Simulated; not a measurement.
The cost of calculations on CH4AgAl

CH4AgAl (SMILES [CH3][AlH][Ag]) has 7 atoms, and is taken here as neutral and with spin multiplicity 3, which need not be its ground state. A run at the PBE0/def2-TZVPD level (156 basis functions) took 30 s, on 1 thread of an Arm Neoverse V2. Every run below took under a minute.

Neighbour distances: Ag–Al 2.43 Å, Al–C 1.96 Å, Al–H 1.60 Å, C–H 1.10 to 1.11 Å. Single point, computed with an electronic-structure code. Settings: def2-TZVPD (156 functions); unrestricted; core potential. PBE0 took 30 s on 1 thread of an Arm Neoverse V2. Result: energy −429.69298 hartree.

Another geometry was used too. Neighbour distances: Ag–Al 2.52 Å, Al–C 2.00 Å, Al–H 1.60 Å, C–H 1.10 Å. Single point, run with an electronic-structure code. Settings: def2-SVP (83 functions); unrestricted; no search from other starts; core potential. r²SCAN-D4 took 5.4 s on 1 thread of an Arm Neoverse V2. Result: energy −429.69443 hartree.

The PBE0/def2-TZVPD run was launched with:
    dft run input.yaml --threads 1 --pin off --max-ram 2610MiB --events-out events.jsonl --progress --plain --runs-dir runs

Each time is the wall time of a single run on a shared host, where other jobs can slow it. The times of the program are those of a development build of December 2026. Unless noted, its times include a search for a lower state from other starts. Results belong to these settings; their convergence is not shown here.
